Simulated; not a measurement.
# What PBE and CCSD(T) cost for Ti4Al

Ti4Al has 5 atoms, and is taken here with a charge of +1 and with spin multiplicity 1. A run at the CCSD(T)/def2-SVP level (142 basis functions) needed 4.0 min, on 4 threads of an Arm Neoverse V2, building on an earlier run. Every run below took under five minutes.

Neighbour distances: Ti–Ti 1.85 to 3.83 Å, Ti–Al 2.62 to 2.72 Å. Single points, computed with an electronic-structure code. Settings: no search from other starts. Hardware for each run: 4 threads of an Arm Neoverse V2.

| Method | Basis | Energy (hartree) | Correlation energy (hartree) | HOMO–LUMO gap (eV) | Wall time | Notes |
| --- | --- | --- | --- | --- | --- | --- |
| LDA | def2-TZVP (217 functions) | −3630.79904 | – | 0.06 | 3.8 s | started from an earlier run |
| PBE-D4 | def2-TZVP (217 functions) | −3638.91465 | – | 0.12 | 7.0 s | started from an earlier run; also forces |
| B97M-V | def2-TZVP (217 functions) | −3638.93229 | – | 0.47 | 24 s | started from an earlier run |
| r²SCAN-D4 | def2-TZVP (217 functions) | −3639.71818 | – | 0.38 | 14 s | started from an earlier run |
| HF | STO-3G (81 functions) | −3597.25558 | – | 5.66 | 1.4 s |  |
| BHLYP-D4 | def2-TZVP (217 functions) | −3639.59521 | – | 3.54 | 31 s | started from an earlier run |
| PBE0-D4 | def2-TZVP (217 functions) | −3638.90741 | – | 1.83 | 15 s | started from an earlier run |
| MP2 | def2-TZVP (217 functions) | −3636.72495 | −1.86959 | – | 64 s | 25 frozen orbitals; started from an earlier run |
| CCSD(T) | def2-SVP (142 functions) | −3635.83668 | −1.50788 | – | 4.0 min | 25 frozen orbitals; started from an earlier run |

No ratio to PBE-D4/def2-TZVP is drawn for the higher levels, since the runs differ in settings. The T1 diagnostic reaches 0.080, so coupled cluster is less dependable here than usual.

The CCSD(T)/def2-SVP run was launched with `dft run in.yaml --threads 4 --pin off --events-out ev --progress --plain --max-ram 4787MiB`.

Each time is the wall time of a single run on a host shared with other jobs, which makes it rough. The program was a development build of December 2026, and later builds may differ in speed. Results belong to these settings; their convergence is not shown here.
